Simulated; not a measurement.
# What PBE and RPA@PBE cost for Nb3

Nb3 has 3 atoms, and is taken here as neutral and with spin multiplicity 2. A run at the RPA@PBE/def2-TZVP level (120 basis functions) needed 4.5 s, on 4 threads of an Arm Neoverse V2, building on an earlier run.

Neighbour distances: Nb–Nb 2.23 to 2.41 Å. Single points, run with an electronic-structure code. Settings: def2-TZVP (120 functions); unrestricted; no search from other starts; core potential; started from an earlier run. Each one ran with 4 threads of an Arm Neoverse V2.

| Method | Energy (hartree) | Correlation energy (hartree) | Wall time | Notes |
| --- | --- | --- | --- | --- |
| PBE-D4 | −170.86508 | – | 3.3 s |  |
| B97M-V | −170.75364 | – | 19 s |  |
| r²SCAN-D4 | −170.83684 | – | 19 s |  |
| HSE06-D4 | −170.70611 | – | 8.5 s |  |
| r²SCANh-D4 | −170.76715 | – | 21 s |  |
| ωB97X-V | −170.52191 | – | 39 s |  |
| RPA@PBE | −170.39542 | −1.70666 | 4.5 s | no frozen orbitals |

No ratio to PBE-D4 is drawn for the higher levels, because of a start from an earlier run. ⟨S²⟩ of the unrestricted determinant reaches 1.41, against 0.75 for a pure spin state.

The RPA@PBE run was launched with `dft run in.yaml --threads 4 --pin off --events-out ev --progress --plain --max-ram 3916MiB`.

Times are wall-clock times, each measured once on a shared host, where other jobs can slow it. The times of the program are those of a development build of December 2026. The results hold for the settings shown, and need not be converged.
